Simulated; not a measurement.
# C2H3BClF at 11 levels of theory: results, times and hardware

C2H3BClF (SMILES BC=C(F)Cl) has 8 atoms, and is taken here as neutral and with spin multiplicity 1. A run at the CCSD(T)/def2-TZVPP level (208 basis functions) took 1.7 min, on 2 threads of an Arm Neoverse V2. Every run below took under five minutes.

Neighbour distances include: C–Cl 1.71 Å, C–F 1.31 Å, C–C 1.34 Å, B–C 1.52 Å. Single points, computed with an electronic-structure code. Hardware for each run: 2 threads of an Arm Neoverse V2.

| Method | Basis | Energy (hartree) | Correlation energy (hartree) | HOMO–LUMO gap (eV) | Dipole (D) | Wall time | Notes |
| --- | --- | --- | --- | --- | --- | --- | --- |
| LDA | def2-TZVPP (208 functions) | −659.83516 | – | 3.81 | – | 1.1 s |  |
| revPBE-D4 | def2-TZVPP (208 functions) | −662.83487 | – | 3.90 | – | 2.0 s |  |
| B97M-V | def2-TZVPP (208 functions) | −662.82096 | – | 4.36 | – | 8.5 s |  |
| r²SCAN-D4 | def2-TZVPP (208 functions) | −662.82765 | – | 4.31 | 1.21 | 4.8 s | also forces |
| HSE06-D4 | def2-TZVPP (208 functions) | −662.56936 | – | 5.11 | – | 3.3 s |  |
| PBE0-D4 | def2-TZVPP (208 functions) | −662.58754 | – | 5.88 | – | 2.8 s |  |
| ωB97X-V | def2-TZVPP (208 functions) | −662.82932 | – | 10.27 | – | 8.5 s |  |
| PBE-QIDH | def2-TZVPP (208 functions) | −662.46678 | – | – | – | 6.5 s | 9 frozen orbitals |
| MP2 | def2-QZVPP (388 functions) | −662.09616 | −0.91942 | – | – | 20 s | 9 frozen orbitals |
| RPA@PBE | def2-TZVPP (208 functions) | −662.47068 | −1.37431 | – | – | 6.0 s | 9 frozen orbitals |
| CCSD(T) | def2-TZVPP (208 functions) | −662.07857 | −0.92338 | – | – | 1.7 min | 9 frozen orbitals |

On like hardware and at like settings, PBE-QIDH/def2-TZVPP took about 5.7 times as long as LDA/def2-TZVPP, RPA@PBE/def2-TZVPP about 5.2 times and CCSD(T)/def2-TZVPP about 91 times. No ratio to LDA/def2-TZVPP is drawn for r²SCAN-D4/def2-TZVPP or MP2/def2-QZVPP, since the runs differ in settings.

The CCSD(T)/def2-TZVPP run was launched with `dft run in.yaml --threads 2 --pin off --events-out ev --progress --plain --max-ram 4352MiB`.

Times are wall-clock times, each measured once on a shared host, where other jobs can slow it. The times of the program are those of a development build of December 2026. Unless noted, its times include a search for a lower state from other starts. Results belong to these settings; their convergence is not shown here.
